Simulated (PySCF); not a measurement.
# C2H10BNSSi: results and run times by method

C2H10BNSSi (SMILES CN(C)BS[SiH3]) has 16 atoms, and is taken here as neutral and with spin multiplicity 1. An NMR calculation at the PBE0/pcSseg-1 level (166 basis functions) needed 16 s in PySCF, on 1 thread of an Arm Neoverse V2. Every run below took under a minute.

Neighbour distances include: Si–S 2.15 Å, B–S 1.83 Å, C–N 1.44 Å, B–N 1.40 Å. TDDFT calculation with polarisability, computed with PySCF 2.14.0 (with in-house routines). Settings: def2-SVPD (211 functions); density fitting; continuum solvent, cyclohexane. ωB97X-D (6 singlets) took 33 s on 1 thread of an Arm Neoverse V2. Result: lowest singlet excitation 6.09 eV, HOMO–LUMO gap 10.39 eV.

The geometry is the same as above. NMR calculation, computed with PySCF 2.14.0 (with in-house routines). Settings: pcSseg-1 (166 functions); density fitting; continuum solvent, dichloromethane. PBE0 took 16 s on 1 thread of an Arm Neoverse V2. Result: mean C shielding 142.5 ppm, mean H shielding 27.59 ppm, HOMO–LUMO gap 6.96 eV.

Each time is the wall time of a single run on a shared host, where other jobs can slow it. Results belong to these settings; their convergence is not shown here.
